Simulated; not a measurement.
# Timings for C3H7ClGe: LDA, CCSD(T) and more

C3H7ClGe (SMILES C[CH](C)[Ge][Cl]) has 12 atoms, and is taken here as neutral and with spin multiplicity 1. A run at the CCSD(T)/def2-TZVPP level (281 basis functions) took 5.1 min, on 4 threads of an Arm Neoverse V2. Every run below took under ten minutes.

Neighbour distances: Ge–Cl 2.20 Å, Ge–C 2.01 Å, C–C 1.52 Å, C–H 1.09 to 1.10 Å. Single points, computed with an electronic-structure code. Each run used 4 threads of an Arm Neoverse V2.

| Method | Basis | Energy (hartree) | Correlation energy (hartree) | HOMO–LUMO gap (eV) | Dipole (D) | Wall time | Notes |
| --- | --- | --- | --- | --- | --- | --- | --- |
| LDA | def2-TZVPP (281 functions) | −2650.04947 | – | 1.89 | – | 1.6 s |  |
| BLYP-D4 | def2-TZVPP (281 functions) | −2655.83332 | – | 1.97 | – | 2.6 s |  |
| B97M-V | def2-TZVPP (281 functions) | −2655.31790 | – | 2.37 | – | 12 s |  |
| r²SCAN-D4 | def2-TZVPP (281 functions) | −2655.70900 | – | 2.29 | 2.22 | 6.0 s | also forces |
| HSE06-D4 | def2-TZVPP (281 functions) | −2655.25638 | – | 3.09 | – | 4.2 s |  |
| LC-ωPBE | def2-TZVPP (281 functions) | −2655.34174 | – | 8.53 | – | 3.2 s |  |
| PBE0-D4 | def2-TZVPP (281 functions) | −2655.27163 | – | 3.85 | – | 3.9 s |  |
| B2PLYP | def2-TZVPP (281 functions) | −2655.20980 | – | – | – | 8.5 s | 17 frozen orbitals |
| MP2 | def2-QZVPP (540 functions) | −2653.95733 | −1.26783 | – | – | 38 s | 17 frozen orbitals |
| RPA@PBE | def2-TZVPP (281 functions) | −2654.12275 | −1.56011 | – | – | 7.0 s | 17 frozen orbitals |
| CCSD(T) | def2-TZVPP (281 functions) | −2653.67119 | −1.04160 | – | – | 5.1 min | 17 frozen orbitals |

On like hardware and at like settings, B2PLYP/def2-TZVPP took about 5.5 times as long as LDA/def2-TZVPP, RPA@PBE/def2-TZVPP about 4.5 times and CCSD(T)/def2-TZVPP about 200 times. No ratio to LDA/def2-TZVPP is drawn for r²SCAN-D4/def2-TZVPP or MP2/def2-QZVPP, since the runs differ in settings.

The CCSD(T)/def2-TZVPP run was launched with `dft run in.yaml --threads 4 --pin off --events-out ev --progress --plain --max-ram 11315MiB`.

Each time is the wall time of a single run on a shared host, where other jobs can slow it. The times of the program are those of a development build of December 2026. Unless noted, its times include a search for a lower state from other starts. Results belong to these settings; their convergence is not shown here.
